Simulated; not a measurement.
# Timings for CH2BN: r²SCAN, CCSD(T) and more

CH2BN (SMILES [B]=[N+]=C) has 5 atoms, and is taken here with a charge of +1 and with spin multiplicity 2. A run at the CCSD(T)/def2-TZVP level (105 basis functions) needed 9.3 s, on 1 thread of an Arm Neoverse V2. Every run below took under ten seconds.

Neighbour distances: C–N 1.26 Å, B–N 1.28 Å, C–H 1.09 Å. Single points, run with an electronic-structure code. Settings: unrestricted. Hardware for each run: 1 thread of an Arm Neoverse V2.

| Method | Basis | Energy (hartree) | Wall time | Notes |
| --- | --- | --- | --- | --- |
| r²SCAN-D4 | def2-SVP (52 functions) | −118.33365 | 1.6 s | no search from other starts |
| HF | STO-3G (17 functions) | −116.34833 | 0.10 s |  |

No cost ratio is given, since the runs differ in settings.

Another geometry was used too. Neighbour distances: C–N 1.27 Å, B–N 1.29 Å, C–H 1.10 Å. Single point, run with an electronic-structure code. Settings: def2-TZVP (105 functions); unrestricted. CCSD(T) (3 frozen orbitals) took 9.3 s on 1 thread of an Arm Neoverse V2. Result: energy −118.26593 hartree, correlation energy −0.41449 hartree.

The CCSD(T)/def2-TZVP run was launched with `dft run input.yaml --threads 1 --pin off --max-ram 2610MiB --events-out events.jsonl --progress --plain --runs-dir runs`.

Times are wall-clock times, each measured once on a host shared with other jobs, which makes it rough. The program was a development build of December 2026, and later builds may differ in speed. Unless noted, its times include a search for a lower state from other starts. The results hold for the settings shown, and need not be converged.
